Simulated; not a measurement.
# The cost of calculations on CaSe

The system is a slab of composition CaSe. A run at the HSE06 level (2 atoms, 6×6×1 k mesh) finished in 29 s, on one NVIDIA H100 GPU and 2 threads of an AMD EPYC 7R13 (Zen 3). Every run below took under a minute.

Cell: 2 atoms, edges of 4.767, 4.767 and 24.600 Å, angles of 90°, 90° and 120°. Single points with forces, stress and bands on a path, run with an electronic-structure code. Settings: a 6×6×1 k mesh; no spin polarisation.
- PBE (plane waves to 420 eV with PAW): 4.8 s on 2 threads of an Arm Neoverse V1; gap 3.01 eV
- r²SCAN (plane waves to 500 eV with PAW): 7.1 s on 4 threads of an Arm Neoverse V1; gap 3.59 eV
- HSE06 (plane waves to 420 eV with PAW): 29 s on one NVIDIA H100 GPU and 2 threads of an AMD EPYC 7R13 (Zen 3); gap 3.86 eV
- PBE0 (plane waves to 420 eV with PAW): 31 s on one NVIDIA H100 GPU and 2 threads of an AMD EPYC 7R13 (Zen 3); gap 4.57 eV

No ratio to PBE is drawn for r²SCAN, HSE06 or PBE0, since the runs differ in hardware or settings. From PBE to HSE06 the gap goes from 3.01 to 3.86 eV.

Another structure of this composition, at the start: 2 atoms, edges of 4.775, 4.775 and 24.600 Å, angles of 90°, 90° and 120°. Relaxations of the atoms and part of the cell, run with an electronic-structure code. Settings: a 6×6×1 k mesh; no spin polarisation. Hardware for each run: one NVIDIA H100 GPU and 2 threads of an AMD EPYC 7R13 (Zen 3).
- LDA (plane waves to 420 eV with PAW): 7.4 s; gap 3.03 eV
- r²SCAN (plane waves to 500 eV with PAW): 11 s; gap 3.59 eV

No ratio is drawn from the two times, since the runs differ in settings.

The r²SCAN (single point) run was launched with `dft run input.yaml --threads 4 --pin off --max-ram 5529MiB --backend cpu --events-out ev --progress --plain --runs-dir out`.

Times are wall-clock times, each measured once on a shared host, where other jobs can slow it. Other jobs may have used the GPU too. The program was a development build of December 2026, and later builds may differ in speed. Gaps lie between the cell's highest filled and lowest empty level on the k mesh. Results belong to these settings; their convergence is not shown here.
